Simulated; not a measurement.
# What HF and r²SCAN cost for InSi2H9O

InSi2H9O (SMILES [SiH3][SiH2][OH+][InH3-]) has 13 atoms, and is taken here as neutral and with spin multiplicity 1. A run at the r²SCAN-D4/def2-SVP level (121 basis functions) took 2.5 s, on 2 threads of an Arm Neoverse V2. Every run below took under ten seconds.

Neighbour distances include: In–O 2.38 Å, Si–Si 2.32 Å, Si–O 1.68 Å, In–H 1.70 to 1.71 Å. Single points, computed with an electronic-structure code. Each run used 2 threads of an Arm Neoverse V2.

| Method | Basis | Energy (hartree) | HOMO–LUMO gap (eV) | Wall time | Notes |
| --- | --- | --- | --- | --- | --- |
| r²SCAN-D4 | def2-SVP (121 functions) | −849.46544 | 4.71 | 2.5 s | no search from other starts; core potential |
| HF | STO-3G (59 functions) | −6333.19017 | – | 1.1 s |  |

No ratio is drawn from the two times, since the runs differ in settings.

The r²SCAN-D4/def2-SVP run was launched with `dft run input.yaml --threads 2 --pin off --max-ram 5220MiB --events-out events.jsonl --progress --plain --runs-dir runs`.

Each time is the wall time of a single run on a shared host, where other jobs can slow it. The program was a development build of December 2026, and later builds may differ in speed. Unless noted, its times include a search for a lower state from other starts. Results belong to these settings; their convergence is not shown here.
